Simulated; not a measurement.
# What r²SCAN and PBE0 cost for SnGeH4

SnGeH4 (SMILES [GeH3][SnH]) has 6 atoms, and is taken here as neutral and with spin multiplicity 3, which need not be its ground state. A run at the PBE0/def2-TZVPD level (146 basis functions) needed 12 s, on 1 thread of an Arm Neoverse V1. Every run below took under a minute.

Neighbour distances: Sn–Ge 2.72 Å, Sn–H 1.79 Å, Ge–H 1.55 Å. Single point, run with an electronic-structure code. Settings: def2-TZVPD (146 functions); unrestricted; core potential. PBE0 took 12 s on 1 thread of an Arm Neoverse V1. Result: energy −2293.37386 hartree.

Another geometry was used too. Neighbour distances: Sn–Ge 2.63 Å, Sn–H 1.80 Å, Ge–H 1.51 to 1.52 Å. Single point, run with an electronic-structure code. Settings: def2-SVP (78 functions); unrestricted; no search from other starts; core potential. r²SCAN-D4 took 3.9 s on 1 thread of an Arm Neoverse V1. Result: energy −2293.43205 hartree.

The PBE0/def2-TZVPD run was launched with `dft run input.yaml --threads 1 --pin off --max-ram 2610MiB --events-out events.jsonl --progress --plain --runs-dir runs`.

Each time is the wall time of a single run on a shared host, where other jobs can slow it. The times of the program are those of a development build of December 2026. Unless noted, its times include a search for a lower state from other starts. Results belong to these settings; their convergence is not shown here.
